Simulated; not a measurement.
# Si2NH3 at 2 levels of theory: results, times and hardware

Si2NH3 has 6 atoms, and is taken here with a charge of −1 and with spin multiplicity 2. A run at the r²SCAN-D4/def2-SVPD level (92 basis functions) finished in 3.6 s, on 2 threads of an Arm Neoverse V2.

Neighbour distances: Si–N 1.65 to 1.67 Å, Si–H 1.47 to 1.49 Å. No bond of normal length joins Si2NH2 and H, which come within 2.16 Å. Single points, run with an electronic-structure code. Settings: unrestricted. Each one ran with 2 threads of an Arm Neoverse V2.
- r²SCAN-D4 (def2-SVPD, 92 functions; no search from other starts): 3.6 s; energy −635.18797 hartree
- HF (STO-3G, 26 functions): 0.26 s; energy −626.32773 hartree

No cost ratio is given, since the runs differ in settings. The highest filled level lies above zero in at least one run, where the extra charge is then held only by the finite basis. ⟨S²⟩ of the unrestricted determinant reaches 1.18, against 0.75 for a pure spin state.

The r²SCAN-D4/def2-SVPD run was launched with `dft run input.yaml --threads 2 --pin off --max-ram 4350MiB --events-out events.jsonl --progress --plain --runs-dir runs`.

Each time is the wall time of a single run on a shared host, where other jobs can slow it. The program was a development build of December 2026, and later builds may differ in speed. Unless noted, its times include a search for a lower state from other starts. The results hold for the settings shown, and need not be converged.
